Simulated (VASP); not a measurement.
# How long does r²SCAN take for KIrO3?

The system is a crystal of composition KIrO3. A relaxation of cell and atoms at the r²SCAN level (5 atoms, 6×6×6 k mesh) finished in 7.8 min in VASP, with 1 MPI rank on an AMD EPYC (Zen 5).

Starting cell: 5 atoms, space group Pm-3m, edges of 3.947 Å, angles of 90°, 12.30 Å³ per atom. Relaxation of cell and atoms, run with VASP 6.6.1. Further output: populations. Settings: plane waves to 600 eV with PAW (Ir, K_sv, O); a 6×6×6 k mesh; spin-polarised. r²SCAN took 7.8 min with 1 MPI rank on an AMD EPYC (Zen 5). Result: relaxed volume 12.07 Å³/atom, no gap.

The time of r²SCAN includes a first step with PBE, which took 57 s.

Another cell: 10 atoms, space group Pm-3m, edges of 3.904, 3.904 and 7.808 Å, angles of 90°, 11.90 Å³ per atom. Single point with populations and fields on a grid, computed with VASP 6.6.1. Settings: plane waves to 600 eV with PAW (Ir, K_sv, O); a 6×6×3 k mesh; spin-polarised. PBE took 4.4 min with 1 MPI rank on an Intel Xeon Platinum 8375C (Ice Lake). Result: no gap, pressure 7.4 GPa.

Each step of the r²SCAN run was launched with `mpirun -np 1 vasp_std > vasp.out`.

Each time is the wall time of a single run on a shared host, where other jobs can slow it. Results belong to these settings; their convergence is not shown here.
